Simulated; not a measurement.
# C4H8Sn: results and run times by method

C4H8Sn has 13 atoms, and is taken here as neutral and with spin multiplicity 1. A run at the r²SCAN-D4/def2-SVP level (122 basis functions) finished in 1.3 s, on 2 threads of an Intel Xeon 6975P-C (Granite Rapids). Every run below took under ten seconds.

Neighbour distances: C–C 1.33 to 1.45 Å, Sn–H 1.79 Å, C–H 1.08 Å. No bond of normal length joins C4H6 and SnH2, which come within 2.69 Å. Single points, run with an electronic-structure code. Each run used 2 threads of an Intel Xeon 6975P-C (Granite Rapids).
- r²SCAN-D4 (def2-SVP, 122 functions; no search from other starts; core potential): 1.3 s; energy −371.31722 hartree, HOMO–LUMO gap 2.67 eV
- HF (STO-3G, 55 functions): 0.36 s; energy −6117.40569 hartree

No cost ratio is given, since the runs differ in settings.

The r²SCAN-D4/def2-SVP run was launched with `dft run input.yaml --threads 2 --pin off --max-ram 5220MiB --events-out events.jsonl --progress --plain --runs-dir runs`.

Each time is the wall time of a single run on a shared host, where other jobs can slow it. The program was a development build of December 2026, and later builds may differ in speed. Unless noted, its times include a search for a lower state from other starts. The results hold for the settings shown, and need not be converged.
